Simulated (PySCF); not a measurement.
# The cost of calculations on C5H12Si

C5H12Si (SMILES C1CC[SiH2]CC1) has 18 atoms, and is taken here as neutral and with spin multiplicity 1. An NMR calculation at the PBE0/pcSseg-1 level (169 basis functions) needed 15 s in PySCF, on 1 thread of an Intel Xeon 6975P-C (Granite Rapids). Every run below took under a minute.

Neighbour distances: Si–C 1.89 Å, C–C 1.53 Å, Si–H 1.50 Å, C–H 1.10 to 1.11 Å. NMR calculations, run with PySCF 2.14.0 (with in-house routines). Settings: pcSseg-1 (169 functions); density fitting. Each one ran with 1 thread of an Intel Xeon 6975P-C (Granite Rapids).

| Method | Mean C shielding (ppm) | Mean H shielding (ppm) | HOMO–LUMO gap (eV) | Wall time | Notes |
| --- | --- | --- | --- | --- | --- |
| CAM-B3LYP | 161.3 | 29.71 | 11.21 | 20 s |  |
| PBE0 | 163.3 | 29.60 | 8.95 | 15 s | also field gradients |

No cost ratio is given, since the runs differ in settings.

Times are wall-clock times, each measured once on a shared host, where other jobs can slow it. The results hold for the settings shown, and need not be converged.
